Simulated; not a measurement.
# Timings for CH3F6Ge2N: PBE and PBE0

CH3F6Ge2N has 13 atoms, and is taken here with a charge of −1 and with spin multiplicity 2. A run at the PBE0-D4/def2-TZVP level (362 basis functions) took 9.0 s, on one NVIDIA H100 GPU and 2 threads of an AMD EPYC 7R13 (Zen 3), building on an earlier run. Every run below took under ten seconds.

Neighbour distances: Ge–F 1.76 to 2.02 Å, Ge–N 1.83 to 1.91 Å, C–N 1.45 Å, C–H 1.11 to 1.12 Å. Single points, run with an electronic-structure code. Settings: def2-TZVP (362 functions); unrestricted; no search from other starts; started from an earlier run. Each run used one NVIDIA H100 GPU and 2 threads of an AMD EPYC 7R13 (Zen 3).

| Method | Energy (hartree) | Wall time |
| --- | --- | --- |
| PBE-D4 | −4847.07454 | 7.5 s |
| PBE0-D4 | −4847.17045 | 9.0 s |

No cost ratio is given, because of a start from an earlier run. A busy host probably lengthened the runs of PBE-D4 and PBE0-D4.

The PBE0-D4 run was launched with `dft run in.yaml --threads 2 --pin off --events-out ev --progress --plain --max-ram 32768MiB --backend cuda --devices 0, --max-vram 18GiB`.

Times are wall-clock times, each measured once on a shared host, where other jobs can slow it. Other jobs may have used the GPU too. The times of the program are those of a development build of December 2026. Results belong to these settings; their convergence is not shown here.
